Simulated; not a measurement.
# Hg2TeF2 at 3 levels of theory: results, times and hardware

Hg2TeF2 has 5 atoms, and is taken here with a charge of −1 and with spin multiplicity 2. A run at the PBE0-D4/def2-TZVPD level (231 basis functions) finished in 25 s, on 4 threads of an Arm Neoverse N1, building on an earlier run.

Neighbour distances: Hg–Te 2.61 Å, Hg–F 1.96 Å. Single points, run with an electronic-structure code. Settings: def2-TZVPD (231 functions); unrestricted; no search from other starts; core potential; started from an earlier run. Hardware for each run: 4 threads of an Arm Neoverse N1.
- PBE-D4: 11 s; energy −774.79809 hartree
- r²SCAN-D4: 24 s; energy −775.06687 hartree
- PBE0-D4: 25 s; energy −774.71929 hartree

No ratio to PBE-D4 is drawn for r²SCAN-D4 or PBE0-D4, because of a start from an earlier run. The highest filled level lies above zero in at least one run, where the extra charge is then held only by the finite basis.

The PBE0-D4 run was launched with `dft run in.yaml --threads 4 --pin off --events-out ev --progress --plain --max-ram 3916MiB`.

Times are wall-clock times, each measured once on a shared host, where other jobs can slow it. The program was a development build of December 2026, and later builds may differ in speed. The results hold for the settings shown, and need not be converged.
